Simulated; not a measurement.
# Timings for C4H8Si: HF and r²SCAN

C4H8Si (SMILES C=CC(=C)[SiH3]) has 13 atoms, and is taken here as neutral and with spin multiplicity 3, which need not be its ground state. A run at the r²SCAN-D4/def2-SVP level (114 basis functions) needed 3.9 s, on 2 threads of an Intel Xeon Platinum 8488C (Sapphire Rapids). Every run below took under ten seconds.

Neighbour distances: Si–C 1.89 Å, C–C 1.33 to 1.45 Å, Si–H 1.46 to 1.47 Å, C–H 1.08 to 1.09 Å. Single point, run with an electronic-structure code. Settings: def2-SVP (114 functions); unrestricted; no search from other starts. r²SCAN-D4 took 3.9 s on 2 threads of an Intel Xeon Platinum 8488C (Sapphire Rapids). Result: energy −446.23028 hartree.

Another geometry was used too. Neighbour distances: Si–C 1.87 Å, C–C 1.33 to 1.46 Å, Si–H 1.49 Å, C–H 1.08 to 1.09 Å. Single point with forces, run with an electronic-structure code. Settings: 6-31G* (90 functions); unrestricted. HF took 0.90 s on 4 threads of an Arm Neoverse V2. Result: energy −444.89847 hartree, dipole 0.72 D.

⟨S²⟩ of the unrestricted determinant reaches 2.17, against 2.00 for a pure spin state.

The r²SCAN-D4/def2-SVP run was launched with `dft run input.yaml --threads 2 --pin off --max-ram 5220MiB --events-out events.jsonl --progress --plain --runs-dir runs`.

Each time is the wall time of a single run on a shared host, where other jobs can slow it. The times of the program are those of a development build of December 2026. Unless noted, its times include a search for a lower state from other starts. Results belong to these settings; their convergence is not shown here.
